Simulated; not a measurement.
# How long does HSE06 take for MgB32P32?

The system is a supercell of composition MgB32P32 with a charge of −1 per cell. A run at the HSE06 level (65 atoms, 1×1×1 shifted k mesh) finished in 16 s, on one NVIDIA GB200 GPU and 8 threads of an Arm Neoverse V2. Every run below took under a minute.

Cell: 65 atoms, edges of 9.040 Å, angles of 90°, 11.37 Å³ per atom. Single point with forces, populations and analysis of states, computed with an electronic-structure code. Settings: plane waves to 420 eV with PAW; a 1×1×1 shifted k mesh; spin-polarised; symmetry off; total moment held. HSE06 took 16 s on one NVIDIA GB200 GPU and 8 threads of an Arm Neoverse V2. Result: largest force 0.092 eV/Å.

At one k point in this cell, the results of HSE06 may be off.

Starting cell: 65 atoms, edges of 9.040 Å, angles of 90°, 11.37 Å³ per atom. Its atoms' positions may differ from those above. Relaxation of the atoms, run with an electronic-structure code. Further output: populations. Settings: plane waves to 420 eV with PAW; a 1×1×1 shifted k mesh; spin-polarised; symmetry off. PBEsol took 42 s on 7 threads of an Arm Neoverse V2. Result: gap 0.14 eV, net moment 2.99 μB.

The HSE06 run was launched with `dft run in.yaml --threads 8 --pin off --max-ram 118750MiB --runs-dir r --events-out ev --progress --plain --backend cuda --devices 0, --max-vram 170GiB`.

Each time is the wall time of a single run on a host shared with other jobs, which makes it rough. Other jobs may have used the GPU too. The program was a development build of December 2026, and later builds may differ in speed. With spin, its times can include a search for a lower state. Gaps lie between the cell's highest filled and lowest empty level on the k mesh. Some runs may not have reached the lowest state. Results belong to these settings; their convergence is not shown here.
